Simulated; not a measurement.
CH3Ru at 10 levels of theory: results, times and hardware

CH3Ru has 5 atoms, and is taken here with a charge of +1 and with spin multiplicity 1. A run at the CCSDT(Q)/def2-SVP level (60 basis functions) finished in 40 s, on one NVIDIA H100 GPU and 2 threads of an AMD EPYC 7R13 (Zen 3). Every run below took under five minutes.

Neighbour distances: Ru–C 1.97 Å, C–H 1.10 Å. Single points, computed with an electronic-structure code. Settings: def2-SVP (60 functions); core potential.

Method    Energy (hartree)  Correlation energy (hartree)  Wall time  Hardware                                            Notes
PBE       −134.32713        –                             47 s       1 thread, AMD EPYC 7R13 (Zen 3)                     unrestricted
r²SCAN    −134.37480        –                             64 s       1 thread, AMD EPYC 7R13 (Zen 3)                     unrestricted; also forces
HF        −133.36352        –                             11 s       1 thread, AMD EPYC 7R13 (Zen 3)                     unrestricted
B3LYP     −134.40301        –                             30 s       1 thread, AMD EPYC 7R13 (Zen 3)                     unrestricted
HSE06     −134.30103        –                             30 s       1 thread, AMD EPYC 7R13 (Zen 3)                     unrestricted
ωB97M-V   −134.24769        –                             2.7 min    1 thread, AMD EPYC 7R13 (Zen 3)                     unrestricted; also forces
B2PLYP    −134.10936        –                             32 s       1 thread, AMD EPYC 7R13 (Zen 3)                     5 frozen orbitals; unrestricted
RPA@PBE   −133.83520        −0.50595                      41 s       1 thread, AMD EPYC 7R13 (Zen 3)                     5 frozen orbitals; unrestricted
CCSD(T)   −133.65292        −0.33890                      40 s       1 thread, AMD EPYC 7R13 (Zen 3)                     5 frozen orbitals; also forces
CCSDT(Q)  −133.66118        −0.34716                      40 s       1 × NVIDIA H100 + 2 threads, AMD EPYC 7R13 (Zen 3)  5 frozen orbitals

No ratio to PBE is drawn for the higher levels, because of different hardware or settings or searches for a lower state. ⟨S²⟩ of the unrestricted determinant reaches 1.56, against 0.00 for a pure spin state. CCSDT(Q) lies 8.26 millihartree below CCSD(T). The T1 diagnostic reaches 0.070, so coupled cluster is less dependable here than usual.

The CCSDT(Q) run was launched with:
    dft run in.yaml --threads 2 --pin off --events-out ev --progress --plain --max-ram 24576MiB --backend cuda --devices 0, --max-vram 18GiB

Each time is the wall time of a single run on a shared host, where other jobs can slow it. Other jobs may have used the GPU too. The times of the program are those of a development build of December 2026. Unless noted, its times include a search for a lower state from other starts. Results belong to these settings; their convergence is not shown here.
